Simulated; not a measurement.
The cost of calculations on La3AlAs4

The system is a crystal of composition La3AlAs4. A run at the r²SCAN level (8 atoms, 6×6×2 k mesh) finished in 19 s, on 2 threads of an Arm Neoverse V2.

Cell: 8 atoms, space group P4/mmm, edges of 4.316, 4.316 and 11.892 Å, angles of 90°, 27.69 Å³ per atom. Single points with forces, stress and bands on a path, run with an electronic-structure code. Settings: a 6×6×2 k mesh; no spin polarisation. Each run used 2 threads of an Arm Neoverse V2.

Method  Basis        Gap (eV)  Pressure (GPa)  Largest force (eV/Å)  Wall time
PBE     PAW, 420 eV  none      0.2             0.128                 8.2 s
r²SCAN  PAW, 500 eV  none      0.0             0.002                 19 s

No ratio is drawn from the two times, since the runs differ in settings.

The r²SCAN run was launched with:
    dft run input.yaml --threads 2 --pin off --max-ram 3686MiB --backend cpu --events-out ev --progress --plain --runs-dir out

Each time is the wall time of a single run on a shared host, where other jobs can slow it. The program was a development build of December 2026, and later builds may differ in speed. Results belong to these settings; their convergence is not shown here.
